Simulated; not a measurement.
# What RPBE and PBE0 cost for CH4BF2In

CH4BF2In has 9 atoms, and is taken here with a charge of −1 and with spin multiplicity 2. A run at the PBE0/def2-TZVPD level (246 basis functions) took 23 s, on 2 threads of an Intel Xeon at 2.5 GHz (Skylake/Cascade Lake). Every run below took under a minute.

Neighbour distances include: In–C 2.20 Å, B–F 1.33 Å, B–C 1.53 Å, In–H 1.73 Å. Single point, run with an electronic-structure code. Settings: def2-TZVPD (246 functions); unrestricted; no search from other starts; core potential. PBE0 took 23 s on 2 threads of an Intel Xeon at 2.5 GHz (Skylake/Cascade Lake). Result: energy −455.14955 hartree.

Another geometry was used too. Neighbour distances include: In–C 2.45 Å, B–F 1.49 Å, B–C 1.71 Å, In–H 1.93 Å. The geometry need not be a minimum. Single point with forces, computed with an electronic-structure code. Settings: def2-mTZVP (124 functions); restricted open-shell; core potential. RPBE took 3.8 s on 4 threads of an Arm Neoverse V2. Result: energy −455.39580 hartree.

The PBE0/def2-TZVPD run was launched with `dft run input.yaml --threads 2 --pin off --max-ram 4350MiB --events-out events.jsonl --progress --plain --runs-dir runs`.

Each time is the wall time of a single run on a shared host, where other jobs can slow it. The program was a development build of December 2026, and later builds may differ in speed. Unless noted, its times include a search for a lower state from other starts. Results belong to these settings; their convergence is not shown here.
